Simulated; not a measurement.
# How long does HSE06 take for Ge23SiO48?

The system is a periodic cell of composition Ge23SiO48. A run at the HSE06 level (72 atoms, 1×1×1 k mesh) finished in 5.3 min, on 7 threads of an Arm Neoverse V2. Every run below took under ten minutes.

Starting cell: 72 atoms, edges of 9.977, 9.977 and 11.349 Å, angles of 90°, 90° and 120°, 13.59 Å³ per atom. Relaxation of the atoms and part of the cell, run with an electronic-structure code. Further output: populations. Settings: plane waves to 420 eV with PAW; a 1×1×1 shifted k mesh; no spin polarisation. PBEsol took 44 s on 7 threads of an Arm Neoverse V2. Result: relaxed volume 13.56 Å³/atom, gap 4.69 eV.

Another cell: 72 atoms, edges of 9.961, 9.970 and 11.355 Å, angles of 90°, 90° and 120°, 13.56 Å³ per atom. Single point with forces, populations and analysis of states, run with an electronic-structure code. Settings: plane waves to 420 eV with PAW; a 1×1×1 k mesh; no spin polarisation. HSE06 took 5.3 min on 7 threads of an Arm Neoverse V2. Result: gap 5.36 eV, largest force 0.458 eV/Å.

Each time is the wall time of a single run on a host shared with other jobs, which makes it rough. The times of the program are those of a development build of December 2026. Gaps are read on the k mesh, which can miss the band edges. The 1×1×1 mesh is coarse, and a denser one would cost more. Results belong to these settings; their convergence is not shown here.
